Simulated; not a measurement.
# What revPBE and r²SCAN0 cost for C5H8O

C5H8O has 14 atoms, and is taken here with a charge of −1 and with spin multiplicity 2. A run at the r²SCAN0-D3(BJ)-ATM/cc-pVTZ-DK level (292 basis functions) took 16 s, on 4 threads of an Arm Neoverse V1. Every run below took under a minute.

Neighbour distances: C–O 1.36 Å, C–C 1.33 to 1.50 Å, O–H 0.96 Å, C–H 1.08 to 1.09 Å. Single point with forces, run with an electronic-structure code. Settings: cc-pVTZ-DK (292 functions); restricted open-shell. r²SCAN0-D3(BJ)-ATM took 16 s on 4 threads of an Arm Neoverse V1. Result: energy −270.53161 hartree.

Another geometry was used too. Neighbour distances: C–O 1.43 Å, C–C 1.02 to 1.45 Å, C–H 0.62 to 1.30 Å. No bond of normal length joins C4H4O, CH2, H and H, which come within 1.45 Å. The geometry need not be a minimum. Single point, run with an electronic-structure code. Settings: def2-TZVPD (297 functions); unrestricted; density fitting. revPBE-D4 took 7.0 s on 4 threads of an Arm Neoverse V1. Result: energy −269.26166 hartree.

The r²SCAN0-D3(BJ)-ATM/cc-pVTZ-DK run was launched with `dft run in.yaml --threads 4 --pin off --events-out ev --progress --plain --max-ram 10444MiB`.

Times are wall-clock times, each measured once on a shared host, where other jobs can slow it. The times of the program are those of a development build of December 2026. Unless noted, its times include a search for a lower state from other starts. Results belong to these settings; their convergence is not shown here.
